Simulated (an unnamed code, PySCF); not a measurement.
# What CCSD(T) cost for C6H7N3

C6H7N3 (SMILES CN=Cc1ccncn1) has 16 atoms, and is taken here as neutral and with spin multiplicity 1. A run at the CCSD(T)/def2-SVP level (161 basis functions) needed 73 s in the unnamed code, on 4 threads of an Arm Neoverse V1.

Neighbour distances: C–N 1.26 to 1.42 Å, C–C 1.38 to 1.46 Å, C–H 1.08 to 1.10 Å. TDDFT calculations with polarisability, computed with PySCF 2.14.0 (with in-house routines). Settings: density fitting. Hardware for each run: 1 thread of an Arm Neoverse V2.

| Method | Basis | Lowest singlet excitation (eV) | HOMO–LUMO gap (eV) | Notes |
| --- | --- | --- | --- | --- |
| revPBE | pcSseg-1 (188 functions) | 3.10 | 2.97 | 1 singlet and 2 triplets; Tamm–Dancoff |
| PBE0 | def2-SVPD (236 functions) | 3.87 | 5.40 | 6 singlets and 2 triplets |

Another geometry was used too. Neighbour distances: C–N 1.27 to 1.44 Å, C–C 1.39 to 1.48 Å, C–H 1.09 to 1.11 Å. Single points, computed with the unnamed code. Hardware for each run: 4 threads of an Arm Neoverse V1.

| Method | Basis | Energy (hartree) | Correlation energy (hartree) | Wall time | Notes |
| --- | --- | --- | --- | --- | --- |
| MP2 | def2-TZVPP (377 functions) | −396.29096 | −1.53815 | 16 s | 9 frozen orbitals |
| CCSD(T) | def2-SVP (161 functions) | −395.67750 | −1.36705 | 73 s | 9 frozen orbitals |

No ratio is drawn from the two times, since the runs differ in settings.

Another geometry was used too. Neighbour distances: C–N 1.26 to 1.42 Å, C–C 1.39 to 1.46 Å, C–H 1.08 to 1.10 Å. Single point, computed with the unnamed code. Settings: def2-SVP (161 functions); no search from other starts. r²SCAN-D4 took 2.5 s on 4 threads of an Arm Neoverse V1. Result: energy −396.55315 hartree.

The CCSD(T)/def2-SVP run was launched with `dft run input.yaml --threads 4 --pin off --max-ram 7830MiB --events-out events.jsonl --progress --plain --runs-dir runs`.

Each time is the wall time of a single run on a shared host, where other jobs can slow it. The unnamed code was a development build of December 2026, and later builds may differ in speed. Unless noted, its times include a search for a lower state from other starts. Results belong to these settings; their convergence is not shown here.
